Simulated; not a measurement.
# Timings for AlSiH2OBrF: r²SCAN, CCSD(T) and more

AlSiH2OBrF (SMILES [F][Al]([Br])[O][SiH2+]) has 7 atoms, and is taken here with a charge of +1 and with spin multiplicity 1. A run at the CCSD(T)/def2-SVP level (106 basis functions) took 7.2 s, on 2 threads of an Intel Xeon Platinum 8375C (Ice Lake). Every run below took under ten seconds.

Neighbour distances include: Al–Br 2.19 Å, Al–F 1.64 Å, Si–O 1.57 Å, Al–O 1.77 Å. Single points, run with an electronic-structure code. Each run used 2 threads of an Intel Xeon Platinum 8375C (Ice Lake).

| Method | Basis | Energy (hartree) | Correlation energy (hartree) | HOMO–LUMO gap (eV) | Wall time | Notes |
| --- | --- | --- | --- | --- | --- | --- |
| PBE0 | def2-TZVPD (241 functions) | −3281.66521 | – | 4.53 | 8.1 s | also forces |
| MP2 | def2-TZVPP (222 functions) | −3279.72663 | −0.91622 | – | 4.5 s | 21 frozen orbitals |
| CCSD(T) | def2-SVP (106 functions) | −3278.83935 | −0.76448 | – | 7.2 s | 21 frozen orbitals |

No ratio to PBE0/def2-TZVPD is drawn for MP2/def2-TZVPP or CCSD(T)/def2-SVP, since the runs differ in settings.

Another geometry was used too. Neighbour distances include: Al–Br 2.21 Å, Al–F 1.63 Å, Si–O 1.56 Å, Al–O 1.77 Å. Single point, computed with an electronic-structure code. Settings: def2-SVP (106 functions); no search from other starts. r²SCAN-D4 took 1.3 s on 2 threads of an Intel Xeon Platinum 8375C (Ice Lake). Result: energy −3281.51311 hartree, HOMO–LUMO gap 2.98 eV.

The CCSD(T)/def2-SVP run was launched with `dft run input.yaml --threads 2 --pin off --max-ram 4350MiB --events-out events.jsonl --progress --plain --runs-dir runs`.

Each time is the wall time of a single run on a host shared with other jobs, which makes it rough. The program was a development build of December 2026, and later builds may differ in speed. Unless noted, its times include a search for a lower state from other starts. The results hold for the settings shown, and need not be converged.
